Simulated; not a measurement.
Timings for Si2H3S: HF and r²SCAN

Si2H3S (SMILES [SiH]=[SiH]S) has 6 atoms, and is taken here as neutral and with spin multiplicity 2. A run at the r²SCAN-D4/def2-SVP level (69 basis functions) needed 3.6 s, on 1 thread of an Arm Neoverse V2. Every run below took under ten seconds.

Neighbour distances: Si–S 2.20 Å, Si–Si 2.21 Å, S–H 1.32 Å, Si–H 1.48 to 1.51 Å. Single points, computed with an electronic-structure code. Settings: unrestricted. Each one ran with 1 thread of an Arm Neoverse V2.

Method     Basis                    Energy (hartree)  Wall time  Notes
r²SCAN-D4  def2-SVP (69 functions)  −978.52625        3.6 s      no search from other starts
HF         STO-3G (30 functions)    −966.00772        0.26 s

No ratio is drawn from the two times, since the runs differ in settings.

The r²SCAN-D4/def2-SVP run was launched with:
    dft run input.yaml --threads 1 --pin off --max-ram 2610MiB --events-out events.jsonl --progress --plain --runs-dir runs

Times are wall-clock times, each measured once on a host shared with other jobs, which makes it rough. The program was a development build of December 2026, and later builds may differ in speed. Unless noted, its times include a search for a lower state from other starts. The results hold for the settings shown, and need not be converged.
